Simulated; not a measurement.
CH2GeKLiO: results and run times by method

CH2GeKLiO has 7 atoms, and is taken here as neutral and with spin multiplicity 1. A run at the r²SCAN-D4/def2-SVP level (103 basis functions) took 2.8 s, on 2 threads of an Arm Neoverse V1. Every run below took under ten seconds.

Neighbour distances include: K–Ge 3.05 Å, Ge–C 1.86 Å, Li–Ge 2.65 Å, K–C 3.09 Å. Single points, run with an electronic-structure code. Each run used 2 threads of an Arm Neoverse V1.

Method     Basis                     Energy (hartree)  Wall time  Notes
r²SCAN-D4  def2-SVP (103 functions)  −2798.40133       2.8 s      no search from other starts
HF         STO-3G (48 functions)     −2764.55178       0.28 s

No ratio is drawn from the two times, since the runs differ in settings.

The r²SCAN-D4/def2-SVP run was launched with:
    dft run input.yaml --threads 2 --pin off --max-ram 4350MiB --events-out events.jsonl --progress --plain --runs-dir runs

Times are wall-clock times, each measured once on a shared host, where other jobs can slow it. The program was a development build of December 2026, and later builds may differ in speed. Unless noted, its times include a search for a lower state from other starts. The results hold for the settings shown, and need not be converged.
